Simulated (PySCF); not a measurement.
# C2H8O5SSi: results and run times by method

C2H8O5SSi (SMILES CO[SiH2]OCS(=O)(=O)O) has 17 atoms, and is taken here as neutral and with spin multiplicity 1. An NMR calculation at the B3LYP/pcSseg-1 level (207 basis functions) took 19 s in PySCF, on 1 thread of an AMD EPYC 9B45 (Zen 5).

Neighbour distances include: S–O 1.44 to 1.64 Å, Si–O 1.65 to 1.69 Å, C–S 1.81 Å, C–O 1.36 to 1.40 Å. NMR calculations, computed with PySCF 2.14.0 (with in-house routines). Settings: pcSseg-1 (207 functions); density fitting.

| Method | Mean C shielding (ppm) | Mean H shielding (ppm) | HOMO–LUMO gap (eV) | Wall time | Hardware | Notes |
| --- | --- | --- | --- | --- | --- | --- |
| B3LYP | 109.2 | 27.18 | 8.20 | 19 s | 1 thread, AMD EPYC 9B45 (Zen 5) |  |
| PBE0 | 115.4 | 26.82 | 9.01 | 79 s | 1 thread, Intel Xeon at 2.5 GHz | continuum solvent, chloroform |

No cost ratio is given, since the runs differ in hardware and settings.

Each time is the wall time of a single run on a shared host, where other jobs can slow it. The results hold for the settings shown, and need not be converged.
